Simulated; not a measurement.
# HfI3Cl: results and run times by method

HfI3Cl has 5 atoms, and is taken here as neutral and with spin multiplicity 3, which need not be its ground state. A run at the CCSD(T)/def2-SVP level (128 basis functions) finished in 4.0 min, on 2 threads of an Intel Xeon Platinum 8375C (Ice Lake).

Neighbour distances: Hf–I 2.69 to 2.87 Å, I–I 3.21 Å, Hf–Cl 2.33 Å. Single points, computed with an electronic-structure code. Settings: unrestricted; core potential. Each run used 2 threads of an Intel Xeon Platinum 8375C (Ice Lake).

| Method | Basis | Energy (hartree) | Correlation energy (hartree) | Wall time | Notes |
| --- | --- | --- | --- | --- | --- |
| MP2 | def2-TZVPP (248 functions) | −1399.16487 | −1.96685 | 1.8 min | 17 frozen orbitals |
| CCSD(T) | def2-SVP (128 functions) | −1397.72181 | −0.72796 | 4.0 min | 17 frozen orbitals |

No cost ratio is given, since the runs differ in settings.

The CCSD(T)/def2-SVP run was launched with `dft run input.yaml --threads 2 --pin off --max-ram 6090MiB --events-out events.jsonl --progress --plain --runs-dir runs`.

Each time is the wall time of a single run on a shared host, where other jobs can slow it. The program was a development build of December 2026, and later builds may differ in speed. Unless noted, its times include a search for a lower state from other starts. The results hold for the settings shown, and need not be converged.
